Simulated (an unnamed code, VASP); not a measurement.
# How long does r²SCAN take for Ti2SiN4?

The system is a crystal of composition Ti2SiN4. A relaxation of cell and atoms at the r²SCAN+rVV10 level (7 atoms, 4×8×4 k mesh) needed 43 min in VASP, with 1 MPI rank on an Intel Xeon.

Starting cell: 7 atoms, space group Pm, edges of 5.067, 3.109 and 5.593 Å, angles of 90°, 94.1° and 90°, 12.55 Å³ per atom. Relaxation of cell and atoms, run with VASP 6.6.1. Settings: plane waves to 600 eV with PAW (N, Si, Ti_sv); a 4×8×4 k mesh; no spin polarisation. r²SCAN+rVV10 took 43 min with 1 MPI rank on an Intel Xeon. Result: relaxed volume 12.58 Å³/atom, gap 1.78 eV.

The time of r²SCAN+rVV10 includes a first step with PBE, which took 1.9 min.

Starting cell: 7 atoms, space group P1, edges of 5.037, 3.057 and 5.664 Å, angles of 90.5°, 96.5° and 89.5°, 12.38 Å³ per atom. Relaxation of cell and atoms, run with the unnamed code. Settings: plane waves to 420 eV with PAW; a 4×6×4 k mesh; no spin polarisation; PBEsol. Result: relaxed volume 12.55 Å³/atom, gap 1.42 eV.

Each step of the r²SCAN+rVV10 run was launched with `mpirun -np 1 vasp_std > vasp.out`.

Times are wall-clock times, each measured once on a host shared with other jobs, which makes it rough. The unnamed code was a development build of December 2026. Gaps are read on the k mesh, which can miss the band edges. Results belong to these settings; their convergence is not shown here.
